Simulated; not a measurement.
Timings for C7H4N2: r²SCAN and PBE0

C7H4N2 (SMILES N#CC#Cc1cc[nH]c1) has 13 atoms, and is taken here as neutral and with spin multiplicity 3, which need not be its ground state. A run at the PBE0/def2-SVPD level (212 basis functions) needed 17 s, on 4 threads of an Arm Neoverse V1. Every run below took under a minute.

Neighbour distances: C–N 1.17 to 1.38 Å, C–C 1.22 to 1.44 Å, N–H 1.01 Å, C–H 1.09 Å. Single point, run with an electronic-structure code. Settings: def2-SVPD (212 functions); unrestricted. PBE0 took 17 s on 4 threads of an Arm Neoverse V1. Result: energy −377.74326 hartree.

Another geometry was used too. Neighbour distances: C–N 1.15 to 1.36 Å, C–C 1.21 to 1.42 Å, N–H 1.01 Å, C–H 1.07 Å. Single point, computed with an electronic-structure code. Settings: def2-SVP (146 functions); unrestricted; no search from other starts. r²SCAN-D4 took 4.8 s on 4 threads of an Arm Neoverse V1. Result: energy −377.95463 hartree.

The PBE0/def2-SVPD run was launched with:
    dft run input.yaml --threads 4 --pin off --max-ram 7830MiB --events-out events.jsonl --progress --plain --runs-dir runs

Times are wall-clock times, each measured once on a host shared with other jobs, which makes it rough. The times of the program are those of a development build of December 2026. Unless noted, its times include a search for a lower state from other starts. The results hold for the settings shown, and need not be converged.
